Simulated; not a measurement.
# Al7N7H20: results and run times by method

Al7N7H20 has 34 atoms, and is taken here with a charge of −1 and with spin multiplicity 2. A run at the B2PLYP/def2-TZVP level (596 basis functions) took 28 s, on one NVIDIA H100 GPU and 2 threads of an AMD EPYC 7R13 (Zen 3), building on an earlier run. Every run below took under a minute.

Neighbour distances: Al–N 1.90 to 1.98 Å, Al–H 1.60 to 1.63 Å, N–H 1.03 to 1.04 Å. Single points, run with an electronic-structure code. Settings: def2-TZVP (596 functions); unrestricted; no search from other starts; density fitting. Each one ran with one NVIDIA H100 GPU and 2 threads of an AMD EPYC 7R13 (Zen 3).
- PBE-D4 (started from an earlier run): 19 s; energy −2091.76628 hartree
- PBE0-D4: 19 s; energy −2091.96248 hartree
- B2PLYP (42 frozen orbitals; started from an earlier run): 28 s; energy −2092.02526 hartree

No ratio to PBE-D4 is drawn for PBE0-D4 or B2PLYP, because of different settings or a start from an earlier run. The highest filled level lies above zero in at least one run, where the extra charge is then held only by the finite basis.

The B2PLYP run was launched with `dft run in.yaml --threads 2 --pin off --events-out ev --progress --plain --max-ram 32768MiB --backend cuda --devices 0, --max-vram 18GiB`.

Times are wall-clock times, each measured once on a host shared with other jobs, which makes it rough. Other jobs may have used the GPU too. The program was a development build of December 2026, and later builds may differ in speed. The results hold for the settings shown, and need not be converged.
